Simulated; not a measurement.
# C8H6BF3Se: results and run times by method

C8H6BF3Se has 19 atoms, and is taken here as neutral and with spin multiplicity 1. A run at the r²SCAN-D4/def2-SVP level (230 basis functions) needed 3.3 s, on 8 threads of an Intel Xeon Platinum 8259CL (Cascade Lake).

Neighbour distances include: C–Se 1.77 Å, B–Se 2.45 Å, C–F 1.34 Å, B–F 1.34 Å. Single points, computed with an electronic-structure code. Each one ran with 8 threads of an Intel Xeon Platinum 8259CL (Cascade Lake).

| Method | Basis | Energy (hartree) | HOMO–LUMO gap (eV) | Wall time | Notes |
| --- | --- | --- | --- | --- | --- |
| r²SCAN-D4 | def2-SVP (230 functions) | −3033.43769 | 2.22 | 3.3 s | no search from other starts |
| HF | STO-3G (84 functions) | −2994.87837 | – | 1.1 s |  |

No ratio is drawn from the two times, since the runs differ in settings.

The r²SCAN-D4/def2-SVP run was launched with `dft run input.yaml --threads 8 --pin off --max-ram 13920MiB --events-out events.jsonl --progress --plain --runs-dir runs`.

Times are wall-clock times, each measured once on a host shared with other jobs, which makes it rough. The times of the program are those of a development build of December 2026. Unless noted, its times include a search for a lower state from other starts. Results belong to these settings; their convergence is not shown here.
